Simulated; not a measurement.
# What LDA and B3LYP cost for C2H5GeO

C2H5GeO has 9 atoms, and is taken here as neutral and with spin multiplicity 2. A run at the B3LYP-D4/def2-TZVP level (171 basis functions) took 16 s, on 1 thread of an Arm Neoverse V2. Every run below took under a minute.

Neighbour distances include: Ge–O 1.80 Å, Ge–C 2.21 Å, C–C 1.54 Å, Ge–H 1.54 Å. No bond of normal length joins C2H4GeO and H, which come within 1.34 Å. Single point with forces, run with an electronic-structure code. Settings: def2-TZVP (171 functions); unrestricted. B3LYP-D4 took 16 s on 1 thread of an Arm Neoverse V2. Result: energy −2231.38985 hartree, dipole 1.53 D.

Another geometry was used too. Neighbour distances include: Ge–O 1.78 Å, Ge–C 2.19 Å, C–C 1.54 Å, Ge–H 1.54 Å. No bond of normal length joins C2H4GeO and H, which come within 1.35 Å. Single point with forces, run with an electronic-structure code. Settings: def2-TZVP (171 functions); unrestricted. LDA took 5.2 s on 1 thread of an Arm Neoverse V2. Result: energy −2226.87612 hartree, dipole 1.48 D.

The B3LYP-D4 run was launched with `dft run input.yaml --threads 1 --pin off --max-ram 2560MiB --backend cpu --events-out ev --progress --plain --runs-dir out`.

Each time is the wall time of a single run on a host shared with other jobs, which makes it rough. The times of the program are those of a development build of December 2026. Unless noted, its times include a search for a lower state from other starts. Results belong to these settings; their convergence is not shown here.
